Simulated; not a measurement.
# C4H13InO: results and run times by method

C4H13InO has 19 atoms, and is taken here as neutral and with spin multiplicity 1. A run at the CCSD(T)/def2-SVP level (161 basis functions) finished in 55 s, on 4 threads of an Arm Neoverse V2, building on an earlier run. Every run below took under a minute.

Neighbour distances include: In–O 2.40 Å, C–O 1.44 Å, C–C 1.52 Å, In–H 1.75 to 1.76 Å. Single points, computed with an electronic-structure code. Settings: no search from other starts. Hardware for each run: 4 threads of an Arm Neoverse V2.

| Method | Basis | Energy (hartree) | Correlation energy (hartree) | HOMO–LUMO gap (eV) | Dipole (D) | Wall time | Notes |
| --- | --- | --- | --- | --- | --- | --- | --- |
| PBE-D4 | def2-TZVP (283 functions) | −425.34952 | – | 5.14 | 3.99 | 4.4 s | core potential; started from an earlier run; also forces |
| r²SCAN-D4 | def2-TZVP (283 functions) | −425.58690 | – | 5.79 | – | 7.0 s | core potential; started from an earlier run |
| HF | STO-3G (65 functions) | −5913.91181 | – | 16.25 | – | 0.40 s |  |
| PBE0-D4 | def2-TZVP (283 functions) | −425.38138 | – | 7.07 | – | 5.5 s | core potential; started from an earlier run |
| r²SCANh-D4 | def2-TZVP (283 functions) | −425.56340 | – | 6.48 | – | 7.5 s | core potential; started from an earlier run |
| ωB97X-V | def2-TZVP (283 functions) | −425.57011 | – | 11.12 | – | 13 s | core potential; started from an earlier run |
| PBE-QIDH | def2-TZVP (283 functions) | −425.12158 | – | – | – | 10 s | 9 frozen orbitals; core potential; started from an earlier run |
| MP2 | def2-TZVP (283 functions) | −424.37954 | −1.22248 | – | – | 5.5 s | 9 frozen orbitals; core potential; started from an earlier run |
| RPA@PBE | def2-TZVP (283 functions) | −425.06990 | −1.99119 | – | – | 10 s | 9 frozen orbitals; core potential; started from an earlier run |
| CCSD(T) | def2-SVP (161 functions) | −423.88298 | −0.98834 | – | – | 55 s | 9 frozen orbitals; core potential; started from an earlier run |

No ratio to PBE-D4/def2-TZVP is drawn for the higher levels, since the runs differ in settings.

The CCSD(T)/def2-SVP run was launched with `dft run in.yaml --threads 4 --pin off --events-out ev --progress --plain --max-ram 4787MiB`.

Times are wall-clock times, each measured once on a host shared with other jobs, which makes it rough. The times of the program are those of a development build of December 2026. Results belong to these settings; their convergence is not shown here.
